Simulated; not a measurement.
What PBE and B3LYP cost for GaNH3Cl3

GaNH3Cl3 has 8 atoms, and is taken here as neutral and with spin multiplicity 1. A geometry optimisation at the B3LYP/def2-SVP level (115 basis functions) finished in 45 s, on 2 threads of an Intel Xeon Platinum 8488C (Sapphire Rapids).

Neighbour distances at the start: Ga–Cl 2.14 Å, Ga–N 1.89 Å, Cl–H 1.32 Å, N–H 1.02 Å. No bond of normal length joins GaNH2Cl2 and HCl, which come within 2.31 Å. Geometry optimisation, computed with an electronic-structure code. Settings: def2-SVP (115 functions). B3LYP took 45 s on 2 threads of an Intel Xeon Platinum 8488C (Sapphire Rapids). Result: energy −3361.59257 hartree, dipole 6.31 D.

Neighbour distances at the start: Ga–Cl 2.15 Å, Ga–N 1.90 Å, Cl–H 1.34 Å, N–H 1.03 Å. No bond of normal length joins GaNH2Cl2 and HCl, which come within 2.25 Å. Geometry optimisation, run with an electronic-structure code. Settings: def2-SVP (115 functions). PBE took 20 s on 4 threads of an Arm Neoverse V2. Result: energy −3360.57266 hartree, dipole 6.25 D.

The B3LYP run was launched with:
    dft run input.yaml --threads 2 --pin off --max-ram 3072MiB --backend cpu --events-out ev --progress --plain --runs-dir out

Times are wall-clock times, each measured once on a host shared with other jobs, which makes it rough. The program was a development build of December 2026, and later builds may differ in speed. Unless noted, its times include a search for a lower state from other starts. Results belong to these settings; their convergence is not shown here.
